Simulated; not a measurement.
# How long does PBE0 take for C9H24SiSn?

C9H24SiSn has 35 atoms, and is taken here with a charge of −1 and with spin multiplicity 2. A run at the PBE0-D4/def2-SVP level (290 basis functions) needed 1.8 min, on 4 threads of an AMD EPYC 7B13 (Zen 3). Every run below took under five minutes.

Neighbour distances include: Sn–Si 2.60 Å, Sn–C 2.20 Å, Si–C 1.90 Å, C–C 1.53 Å. Single points, computed with an electronic-structure code. Settings: def2-SVP (290 functions); unrestricted; no search from other starts; core potential. Each one ran with 4 threads of an AMD EPYC 7B13 (Zen 3).

| Method | Energy (hartree) | Wall time | Notes |
| --- | --- | --- | --- |
| PBE-D4 | −860.16058 | 26 s | started from an earlier run |
| PBE0-D4 | −860.27644 | 1.8 min |  |

No ratio is drawn from the two times, since the runs differ in settings. The highest filled level lies above zero in at least one run, where the extra charge is then held only by the finite basis.

The PBE0-D4 run was launched with `dft run in.yaml --threads 4 --pin off --events-out ev --progress --plain --max-ram 6963MiB`.

Each time is the wall time of a single run on a shared host, where other jobs can slow it. The program was a development build of December 2026, and later builds may differ in speed. Results belong to these settings; their convergence is not shown here.
